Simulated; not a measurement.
# The cost of calculations on C6H8N2

C6H8N2 (SMILES Nc1ccccc1N) has 16 atoms, and is taken here as neutral and with spin multiplicity 3, which need not be its ground state. A run at the PBE0/def2-SVPD level (224 basis functions) needed 2.0 min, on 2 threads of an Arm Neoverse V2.

Neighbour distances: C–N 1.40 Å, C–C 1.40 to 1.42 Å, N–H 1.02 Å, C–H 1.09 to 1.10 Å. Single point, computed with an electronic-structure code. Settings: def2-SVPD (224 functions); unrestricted. PBE0 took 2.0 min on 2 threads of an Arm Neoverse V2. Result: energy −342.20256 hartree.

Another geometry was used too. Neighbour distances: C–N 1.40 Å, C–C 1.38 to 1.41 Å, N–H 1.01 Å, C–H 1.08 Å. Single point, computed with an electronic-structure code. Settings: def2-SVP (152 functions); unrestricted; no search from other starts. r²SCAN-D4 took 11 s on 2 threads of an Arm Neoverse V2. Result: energy −342.38032 hartree.

The PBE0/def2-SVPD run was launched with `dft run input.yaml --threads 2 --pin off --max-ram 5220MiB --events-out events.jsonl --progress --plain --runs-dir runs`.

Each time is the wall time of a single run on a shared host, where other jobs can slow it. The program was a development build of December 2026, and later builds may differ in speed. Unless noted, its times include a search for a lower state from other starts. Results belong to these settings; their convergence is not shown here.
